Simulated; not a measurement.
# The cost of calculations on C2H11B3NP

C2H11B3NP (SMILES BPBNBCC) has 18 atoms, and is taken here as neutral and with spin multiplicity 1. A run at the r²SCAN-D4/def2-SVP level (157 basis functions) took 1.4 s, on 4 threads of an Intel Xeon 6975P-C (Granite Rapids). Every run below took under ten seconds.

Neighbour distances include: B–P 1.80 to 1.85 Å, C–C 1.54 Å, B–N 1.41 Å, B–C 1.59 Å. Single points, computed with an electronic-structure code. Each one ran with 4 threads of an Intel Xeon 6975P-C (Granite Rapids).

| Method | Basis | Energy (hartree) | Wall time | Notes |
| --- | --- | --- | --- | --- |
| r²SCAN-D4 | def2-SVP (157 functions) | −553.11864 | 1.4 s | no search from other starts |
| HF | STO-3G (50 functions) | −545.09719 | 0.18 s |  |

No cost ratio is given, since the runs differ in settings.

The r²SCAN-D4/def2-SVP run was launched with `dft run input.yaml --threads 4 --pin off --max-ram 7830MiB --events-out events.jsonl --progress --plain --runs-dir runs`.

Times are wall-clock times, each measured once on a host shared with other jobs, which makes it rough. The times of the program are those of a development build of December 2026. Unless noted, its times include a search for a lower state from other starts. Results belong to these settings; their convergence is not shown here.
